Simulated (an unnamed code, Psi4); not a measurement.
# How long does CCSD(T) take for TiHSeF3?

TiHSeF3 (SMILES [F][Ti]([F])([F])[SeH]) has 6 atoms, and is taken here as neutral and with spin multiplicity 1. A run at the CCSD(T)/def2-TZVPP level (219 basis functions) took 3.9 min in the unnamed code, on 4 threads of an Arm Neoverse V2.

Neighbour distances: Ti–Se 2.41 Å, Ti–F 1.74 Å, Se–H 1.47 Å. Single points, run with the unnamed code. Each one ran with 4 threads of an Arm Neoverse V2.

| Method | Basis | Energy (hartree) | Correlation energy (hartree) | HOMO–LUMO gap (eV) | Dipole (D) | Wall time | Notes |
| --- | --- | --- | --- | --- | --- | --- | --- |
| LDA | def2-TZVPP (219 functions) | −3544.22889 | – | 2.54 | – | 1.2 s |  |
| BLYP-D4 | def2-TZVPP (219 functions) | −3551.63820 | – | 2.57 | – | 2.6 s |  |
| B97M-V | def2-TZVPP (219 functions) | −3550.80294 | – | 3.01 | – | 9.0 s |  |
| r²SCAN-D4 | def2-TZVPP (219 functions) | −3551.41483 | – | 2.96 | 0.79 | 6.0 s | also forces |
| CAM-B3LYP-D4 | def2-TZVPP (219 functions) | −3551.64758 | – | 7.09 | – | 4.1 s |  |
| HSE06-D4 | def2-TZVPP (219 functions) | −3550.76905 | – | 3.96 | – | 3.6 s |  |
| PBE0-D4 | def2-TZVPP (219 functions) | −3550.78609 | – | 4.73 | – | 3.2 s |  |
| B2PLYP | def2-TZVPP (219 functions) | −3550.86360 | – | – | – | 6.0 s | 17 frozen orbitals |
| MP2 | def2-QZVPP (383 functions) | −3549.47347 | −1.86900 | – | – | 18 s | 17 frozen orbitals |
| RPA@PBE | def2-TZVPP (219 functions) | −3549.59338 | −2.20312 | – | – | 6.0 s | 17 frozen orbitals |
| CCSD(T) | def2-TZVPP (219 functions) | −3549.04717 | −1.51922 | – | – | 3.9 min | 17 frozen orbitals |

On like hardware and at like settings, B2PLYP/def2-TZVPP took about 4.8 times as long as LDA/def2-TZVPP, RPA@PBE/def2-TZVPP about 4.8 times and CCSD(T)/def2-TZVPP about 190 times. No ratio to LDA/def2-TZVPP is drawn for r²SCAN-D4/def2-TZVPP or MP2/def2-QZVPP, since the runs differ in settings.

Neighbour distances: Ti–Se 2.41 Å, Ti–F 1.74 Å, Se–H 1.47 Å. The geometry need not be a minimum. Single points, computed with the unnamed code.

| Method | Basis | Energy (hartree) | Correlation energy (hartree) | Wall time | Hardware | Notes |
| --- | --- | --- | --- | --- | --- | --- |
| PBE-D4 | def2-TZVPP (219 functions) | −3550.72132 | – | 1.8 s | 4 threads, AMD EPYC 7R13 (Zen 3) |  |
| MP2 | def2-QZVPP (383 functions) | −3549.47346 | −1.86900 | 8.5 s | 1 × NVIDIA H100 + 4 threads, AMD EPYC 7R13 (Zen 3) | 17 frozen orbitals |
| CCSD(T) | def2-TZVPP (219 functions) | −3549.04717 | −1.51921 | 11 s | 1 × NVIDIA H100 + 4 threads, AMD EPYC 7R13 (Zen 3) | 17 frozen orbitals |

No ratio to PBE-D4/def2-TZVPP is drawn for MP2/def2-QZVPP or CCSD(T)/def2-TZVPP, since the runs differ in hardware or settings.

Neighbour distances: Ti–Se 2.41 Å, Ti–F 1.74 Å, Se–H 1.47 Å. Single points, run with Psi4 1.11. Settings: density fitting.

| Method | Basis | Energy (hartree) | Correlation energy (hartree) | HOMO–LUMO gap (eV) | Dipole (D) | Notes |
| --- | --- | --- | --- | --- | --- | --- |
| PBE-D4 | def2-TZVPP (219 functions) | −3550.72139 | – | 2.63 | 0.78 |  |
| r²SCAN-D4 | def2-TZVPP (219 functions) | −3551.41478 | – | 2.96 | 0.79 |  |
| B3LYP-D4 | def2-TZVPP (219 functions) | −3551.61992 | – | 4.24 | 0.92 |  |
| MP2 | def2-QZVPP (383 functions) | −3549.47293 | −1.86860 | – | – | 17 frozen orbitals; density fitting for correlation |

No ratio to PBE-D4/def2-TZVPP is drawn for r²SCAN-D4/def2-TZVPP, B3LYP-D4/def2-TZVPP or MP2/def2-QZVPP, since the runs differ in hardware or settings.

Neighbour distances at the start: Ti–Se 2.48 Å, Ti–F 1.74 Å, Se–H 1.47 Å. Geometry optimisation, run with the unnamed code. Settings: def2-TZVP (192 functions). PBE0-D4 took 24 s on one NVIDIA H100 GPU and 4 threads of an AMD EPYC 7R13 (Zen 3). Result: energy −3550.78117 hartree, dipole 0.93 D.

The CCSD(T)/def2-TZVPP (CPU) run was launched with `dft run in.yaml --threads 4 --pin off --events-out ev --progress --plain --max-ram 10444MiB`.

Times are wall-clock times, each measured once on a host shared with other jobs, which makes it rough. Other jobs may have used the GPU too. The times of the unnamed code are those of a development build of December 2026. Unless noted, its times include a search for a lower state from other starts. Results belong to these settings; their convergence is not shown here.
